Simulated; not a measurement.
The cost of calculations on C2H2Cl2O

C2H2Cl2O (SMILES OC=C(Cl)Cl) has 7 atoms, and is taken here as neutral and with spin multiplicity 3, which need not be its ground state. A run at the HSE06/6-31G* level (82 basis functions) finished in 6.5 s, on 2 threads of an Arm Neoverse V1. Every run below took under ten seconds.

Neighbour distances include: C–Cl 1.71 to 1.72 Å, C–O 1.34 Å, C–C 1.33 Å, O–H 0.97 Å. Single points, run with an electronic-structure code. Settings: unrestricted. Each run used 2 threads of an Arm Neoverse V1.

Method               Basis                        Energy (hartree)  Dipole (D)  Wall time  Notes
HSE06                6-31G* (82 functions)        −1072.32309       0.69        6.5 s      also forces
r²SCAN50-D3(BJ)-ATM  def2-mTZVPP (126 functions)  −1072.74968       –           7.5 s

No cost ratio is given, since the runs differ in settings.

The HSE06/6-31G* run was launched with:
    dft run in.yaml --threads 2 --pin off --events-out ev --progress --plain --max-ram 4352MiB

Each time is the wall time of a single run on a shared host, where other jobs can slow it. The times of the program are those of a development build of December 2026. Unless noted, its times include a search for a lower state from other starts. The results hold for the settings shown, and need not be converged.
